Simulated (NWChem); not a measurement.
# What HF and CCSD(T) cost for GaHIF

GaHIF (SMILES [F][GaH][I]) has 4 atoms, and is taken here as neutral and with spin multiplicity 1. A run at the CCSD(T)/STO-3G level (51 basis functions) took 51 s in NWChem, on 1 thread of an Intel Xeon Platinum 8488C (Sapphire Rapids). Every run below took under a minute.

Neighbour distances: Ga–I 2.46 Å, Ga–F 1.75 Å, Ga–H 1.55 Å. Single points, computed with NWChem 7.3.0. Hardware for each run: 1 thread of an Intel Xeon Platinum 8488C (Sapphire Rapids).

| Method | Basis | Energy (hartree) | Correlation energy (hartree) | HOMO–LUMO gap (eV) | Dipole (D) | Wall time | Notes |
| --- | --- | --- | --- | --- | --- | --- | --- |
| HF | def2-SVP (77 functions) | −2319.68838 | – | 11.66 | 2.17 | 28 s | core potential; also forces |
| PBE0 | def2-SVP (77 functions) | −2322.42445 | – | 6.33 | 1.87 | 26 s | core potential; also forces |
| CCSD(T) | STO-3G (51 functions) | −8850.35827 | −0.10639 | – | – | 51 s | 28 frozen orbitals |

No ratio to HF/def2-SVP is drawn for PBE0/def2-SVP or CCSD(T)/STO-3G, since the runs differ in settings.

The CCSD(T)/STO-3G run was launched with `nwchem fgahi.nw > fgahi.out`.

Times are wall-clock times, each measured once on a shared host, where other jobs can slow it. Results belong to these settings; their convergence is not shown here.
